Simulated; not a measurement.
# The cost of calculations on Mo17H2S36

The system is a supercell of composition Mo17H2S36. A run at the HSE06 level (55 atoms, 1×1×1 shifted k mesh) finished in 78 s, on one NVIDIA H100 GPU and 2 threads of an AMD EPYC 7R13 (Zen 3), building on an earlier run.

Cell: 55 atoms, edges of 9.367, 9.367 and 12.083 Å, angles of 90°, 90° and 120°, 16.69 Å³ per atom. Single points with forces, computed with an electronic-structure code. Settings: a 1×1×1 shifted k mesh; spin-polarised; total moment held. Each run used one NVIDIA H100 GPU and 2 threads of an AMD EPYC 7R13 (Zen 3).

| Method | Basis | Gap (eV) | Largest force (eV/Å) | Net moment (μB) | Wall time | Notes |
| --- | --- | --- | --- | --- | --- | --- |
| LDA | PAW (an earlier set), 420 eV | none | 0.422 | 2.00 | 11 s |  |
| PBE | PAW (an earlier set), 550 eV | 0.02 | 0.029 | 2.00 | 8.3 s |  |
| r²SCAN | PAW (an earlier set), 500 eV | 0.27 | 0.328 | 2.00 | 11 s |  |
| HSE06 | PAW (an earlier set), 420 eV | – | 0.599 | – | 78 s | started from an earlier run; also populations, field gradients and analysis of states |

No ratio to PBE is drawn for r²SCAN or HSE06, since the runs differ in settings. At one k point in this cell, the results of HSE06 may be off.

Times are wall-clock times, each measured once on a shared host, where other jobs can slow it. Other jobs may have used the GPU too. The times of the program are those of a development build of December 2026. With spin, its times can include a search for a lower state. Gaps lie between the cell's highest filled and lowest empty level on the k mesh. The 1×1×1 mesh is coarse, and a denser one would cost more. Results belong to these settings; their convergence is not shown here.
